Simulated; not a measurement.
# How long does PBE0 take for AsSe9?

AsSe9 has 10 atoms, and is taken here with a charge of −1 and with spin multiplicity 1. A run at the PBE0-D4/def2-SVP level (320 basis functions) finished in 32 s, on 4 threads of an Arm Neoverse V2, building on an earlier run. Every run below took under a minute.

Neighbour distances: Se–Se 2.33 to 2.43 Å, As–Se 2.27 to 2.58 Å. Single points, run with an electronic-structure code. Settings: no search from other starts. Each run used 4 threads of an Arm Neoverse V2.

| Method | Basis | Energy (hartree) | HOMO–LUMO gap (eV) | Wall time | Notes |
| --- | --- | --- | --- | --- | --- |
| PBE-D4 | def2-SVP (320 functions) | −23843.77227 | 1.84 | 10 s | started from an earlier run; also forces |
| r²SCAN-D4 | def2-SVP (320 functions) | −23847.24343 | 2.03 | 21 s | started from an earlier run |
| HF | 6-31G (270 functions) | −23829.32157 | 7.73 | 21 s |  |
| B3LYP-D4 | 6-31G (270 functions) | −23846.86656 | 2.80 | 24 s |  |
| PBE0-D4 | def2-SVP (320 functions) | −23844.47400 | 3.31 | 32 s | started from an earlier run |

On like hardware and at like settings, B3LYP-D4/6-31G took about 1.1 times as long as HF/6-31G. No ratio to HF/6-31G is drawn for PBE0-D4/def2-SVP, since the runs differ in settings.

The PBE0-D4/def2-SVP run was launched with `dft run in.yaml --threads 4 --pin off --events-out ev --progress --plain --max-ram 6963MiB`.

Times are wall-clock times, each measured once on a shared host, where other jobs can slow it. The times of the program are those of a development build of December 2026. Results belong to these settings; their convergence is not shown here.
